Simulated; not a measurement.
# ZrIn30O48: results and run times by method

The system is a supercell of composition ZrIn30O48 with a charge of −2 per cell. A run at the HSE06 level (79 atoms, 1×1×1 k mesh) finished in 9.9 s, on one NVIDIA H100 GPU and 4 threads of an AMD EPYC 7R13 (Zen 3). Every run below took under a minute.

Cell: 79 atoms, edges of 10.289 Å, angles of 90°, 13.79 Å³ per atom. Single points with forces, computed with an electronic-structure code. Settings: no spin polarisation. Hardware for each run: one NVIDIA H100 GPU and 4 threads of an AMD EPYC 7R13 (Zen 3).

| Method | Basis | k mesh | Gap (eV) | Largest force (eV/Å) | Wall time |
| --- | --- | --- | --- | --- | --- |
| PBE | PAW (an earlier set), 420 eV | 1×1×1 shifted | 1.69 | 0.061 | 1.8 s |
| r²SCAN | PAW (an earlier set), 500 eV | 1×1×1 | 1.17 | 0.387 | 2.1 s |
| HSE06 | PAW (an earlier set), 420 eV | 1×1×1 | 2.16 | 0.620 | 9.9 s |

No ratio to PBE is drawn for r²SCAN or HSE06, since the runs differ in settings.

Times are wall-clock times, each measured once on a shared host, where other jobs can slow it. Other jobs may have used the GPU too. The times of the program are those of a development build of December 2026. Gaps lie between the cell's highest filled and lowest empty level on the k mesh. Results belong to these settings; their convergence is not shown here.
